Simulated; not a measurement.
# Si2NH8OClF2: results and run times by method

Si2NH8OClF2 has 15 atoms, and is taken here as neutral and with spin multiplicity 1. A run at the CCSD(T)/def2-TZVPP level (362 basis functions) finished in 7.5 s, on one NVIDIA H100 GPU and 4 threads of an AMD EPYC 7R13 (Zen 3). Every run below took under ten seconds.

Neighbour distances include: Si–Cl 2.02 Å, Si–F 1.58 Å, Si–N 1.69 Å, Si–H 1.48 to 1.49 Å. No bond of normal length joins SiNH2ClF2, SiH4 and H2O, which come within 2.14 Å. The geometry need not be a minimum. Single points, computed with an electronic-structure code.

| Method | Basis | Energy (hartree) | Correlation energy (hartree) | HOMO–LUMO gap (eV) | Wall time | Hardware | Notes |
| --- | --- | --- | --- | --- | --- | --- | --- |
| BLYP-D4 | def2-TZVPP (362 functions) | −1374.02639 | – | – | 2.0 s | 1 × NVIDIA H100 + 4 threads, AMD EPYC 7R13 (Zen 3) |  |
| PBE-D4 | def2-TZVPP (362 functions) | −1373.23955 | – | – | 2.0 s | 1 × NVIDIA H100 + 4 threads, AMD EPYC 7R13 (Zen 3) |  |
| B97M-V | def2-TZVPP (362 functions) | −1373.69990 | – | – | 3.3 s | 1 × NVIDIA H100 + 4 threads, AMD EPYC 7R13 (Zen 3) |  |
| r²SCAN-D4 | def2-TZVPP (362 functions) | −1373.84105 | – | – | 2.3 s | 1 × NVIDIA H100 + 4 threads, AMD EPYC 7R13 (Zen 3) |  |
| HF | STO-3G (55 functions) | −1354.16369 | – | – | 0.30 s | 4 threads, AMD EPYC 7R13 (Zen 3) |  |
| B3LYP-D4 | def2-TZVPP (362 functions) | −1374.15496 | – | – | 1.8 s | 1 × NVIDIA H100 + 4 threads, AMD EPYC 7R13 (Zen 3) |  |
| PBE0-D4 | def2-TZVPP (362 functions) | −1373.34228 | – | 8.88 | 2.5 s | 1 × NVIDIA H100 + 4 threads, AMD EPYC 7R13 (Zen 3) |  |
| ωB97M-V | def2-TZVPP (362 functions) | −1373.90325 | – | – | 3.5 s | 1 × NVIDIA H100 + 4 threads, AMD EPYC 7R13 (Zen 3) |  |
| PBE-QIDH | def2-TZVPP (362 functions) | −1373.04975 | – | – | 3.0 s | 1 × NVIDIA H100 + 4 threads, AMD EPYC 7R13 (Zen 3) | 19 frozen orbitals |
| MP2 | def2-QZVPP (678 functions) | −1372.23178 | −1.55103 | – | 3.7 s | 1 × NVIDIA H100 + 4 threads, AMD EPYC 7R13 (Zen 3) | 19 frozen orbitals |
| RPA@PBE | def2-TZVPP (362 functions) | −1372.82505 | −2.28473 | – | 2.9 s | 1 × NVIDIA H100 + 4 threads, AMD EPYC 7R13 (Zen 3) | 19 frozen orbitals |
| CCSD(T) | def2-TZVPP (362 functions) | −1372.16488 | −1.53199 | – | 7.5 s | 1 × NVIDIA H100 + 4 threads, AMD EPYC 7R13 (Zen 3) | 19 frozen orbitals |

No ratio to PBE-D4/def2-TZVPP is drawn for the higher levels, because of different settings or a GPU on a shared host.

The CCSD(T)/def2-TZVPP run was launched with `dft run in.yaml --threads 4 --pin off --events-out ev --progress --plain --max-ram 46080MiB --backend cuda --devices 0, --max-vram 37GiB`.

Times are wall-clock times, each measured once on a host shared with other jobs, which makes it rough. Other jobs may have used the GPU too. The program was a development build of December 2026, and later builds may differ in speed. Unless noted, its times include a search for a lower state from other starts. The results hold for the settings shown, and need not be converged.
